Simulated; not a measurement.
# The cost of calculations on CH3AlB

CH3AlB has 6 atoms, and is taken here as neutral and with spin multiplicity 2. A run at the CCSD(T)/def2-TZVPP level (146 basis functions) needed 26 s, on 2 threads of an Arm Neoverse V2.

Neighbour distances include: Al–C 1.94 Å, Al–B 2.47 Å, B–C 1.36 Å, Al–H 1.60 Å. Single points, computed with an electronic-structure code. Settings: def2-TZVPP (146 functions); unrestricted. Each one ran with 2 threads of an Arm Neoverse V2.

| Method | Energy (hartree) | Correlation energy (hartree) | Wall time | Notes |
| --- | --- | --- | --- | --- |
| PBE-D4 | −306.89264 | – | 2.1 s |  |
| r²SCAN-D4 | −307.05668 | – | 4.9 s |  |
| B3LYP-D4 | −307.16136 | – | 2.7 s |  |
| PBE0-D4 | −306.92396 | – | 2.5 s |  |
| ωB97M-V | −307.06876 | – | 9.0 s |  |
| CCSD(T) | −306.52339 | −0.36114 | 26 s | 7 frozen orbitals |

No ratio to PBE-D4 is drawn for the higher levels, because of different settings or searches for a lower state.

The CCSD(T) run was launched with `dft run in.yaml --threads 2 --pin off --events-out ev --progress --plain --max-ram 4352MiB`.

Times are wall-clock times, each measured once on a host shared with other jobs, which makes it rough. The program was a development build of December 2026, and later builds may differ in speed. Unless noted, its times include a search for a lower state from other starts. The results hold for the settings shown, and need not be converged.
